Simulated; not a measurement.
# The cost of calculations on Si35H36

Si35H36 has 71 atoms, and is taken here with a charge of −1 and with spin multiplicity 2. A run at the PBE0-D4/def2-TZVP level (1511 basis functions) needed 58 s, on one NVIDIA H100 GPU and 11 threads of an AMD EPYC 7R13 (Zen 3).

Neighbour distances: Si–Si 2.35 Å, Si–H 1.50 Å. Single points, computed with an electronic-structure code. Settings: def2-TZVP (1511 functions); unrestricted; no search from other starts; density fitting. Each one ran with one NVIDIA H100 GPU and 11 threads of an AMD EPYC 7R13 (Zen 3).

| Method | Energy (hartree) | Wall time | Notes |
| --- | --- | --- | --- |
| PBE-D4 | −10149.89491 | 31 s | started from an earlier run |
| HF | −10134.26194 | 67 s | started from an earlier run |
| PBE0-D4 | −10150.87227 | 58 s |  |

No ratio to PBE-D4 is drawn for PBE0-D4, since the runs differ in settings.

The PBE0-D4 run was launched with `dft run in.yaml --threads 11 --pin off --events-out ev --progress --plain --max-ram 174080MiB --backend cuda --devices 0, --max-vram 75GiB`.

Times are wall-clock times, each measured once on a host shared with other jobs, which makes it rough. The times of the program are those of a development build of December 2026. Results belong to these settings; their convergence is not shown here.
